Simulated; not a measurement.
# GeSiH6O2: results and run times by method

GeSiH6O2 has 10 atoms, and is taken here with a charge of +1 and with spin multiplicity 2. A run at the B97/x2c-TZVPPall level (236 basis functions) finished in 17 s, on 4 threads of an Arm Neoverse V2. Every run below took under a minute.

Neighbour distances include: Ge–Si 2.39 Å, Ge–O 1.79 Å, Si–O 1.65 Å, Ge–H 1.55 Å. Single points with forces, run with an electronic-structure code. Settings: unrestricted. Each one ran with 4 threads of an Arm Neoverse V2.

| Method | Basis | Energy (hartree) | Wall time | Notes |
| --- | --- | --- | --- | --- |
| B97 | x2c-TZVPPall (236 functions) | −2542.64977 | 17 s | scalar-relativistic |
| ωB97 | STO-3G (43 functions) | −2490.98225 | 13 s |  |

No ratio is drawn from the two times, since the runs differ in settings.

The B97/x2c-TZVPPall run was launched with `dft run in.yaml --threads 4 --pin off --events-out ev --progress --plain --max-ram 10444MiB`.

Times are wall-clock times, each measured once on a shared host, where other jobs can slow it. The times of the program are those of a development build of December 2026. Unless noted, its times include a search for a lower state from other starts. The results hold for the settings shown, and need not be converged.
